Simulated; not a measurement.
# Timings for Si7H7: PBE, CCSD(T) and more

Si7H7 has 14 atoms, and is taken here with a charge of −1 and with spin multiplicity 1. A run at the CCSD(T)/def2-SVPD level (224 basis functions) finished in 2.5 min, on 4 threads of an Intel Xeon at 2.5 GHz, building on an earlier run. Every run below took under five minutes.

Neighbour distances: Si–Si 2.17 to 2.76 Å, Si–H 1.50 to 1.54 Å. Single points, run with an electronic-structure code. Settings: no search from other starts. Hardware for each run: 4 threads of an Intel Xeon at 2.5 GHz.

| Method | Basis | Energy (hartree) | Correlation energy (hartree) | HOMO–LUMO gap (eV) | Wall time | Notes |
| --- | --- | --- | --- | --- | --- | --- |
| PBE-D4 | def2-SVPD (224 functions) | −2029.05450 | – | 1.61 | 7.0 s | started from an earlier run |
| r²SCAN-D4 | def2-TZVPD (364 functions) | −2030.57146 | – | 1.74 | 32 s | started from an earlier run |
| HF | 6-31G (105 functions) | −2026.21224 | – | 7.26 | 2.6 s |  |
| B3LYP-D4 | 6-31G (105 functions) | −2030.56955 | – | 2.66 | 4.5 s |  |
| PBE0-D4 | def2-SVPD (224 functions) | −2029.24335 | – | 2.96 | 12 s | started from an earlier run |
| RPA@PBE | def2-SVPD (224 functions) | −2027.15138 | −1.32122 | – | 18 s | 35 frozen orbitals; started from an earlier run |
| CCSD(T) | def2-SVPD (224 functions) | −2026.77222 | −0.85751 | – | 2.5 min | 35 frozen orbitals; started from an earlier run |

On like hardware and at like settings, B3LYP-D4/6-31G took about 1.7 times as long as HF/6-31G. No ratio to HF/6-31G is drawn for PBE0-D4/def2-SVPD, RPA@PBE/def2-SVPD or CCSD(T)/def2-SVPD, since the runs differ in settings.

The CCSD(T)/def2-SVPD run was launched with `dft run in.yaml --threads 4 --pin off --events-out ev --progress --plain --max-ram 4787MiB`.

Each time is the wall time of a single run on a shared host, where other jobs can slow it. The times of the program are those of a development build of December 2026. Results belong to these settings; their convergence is not shown here.
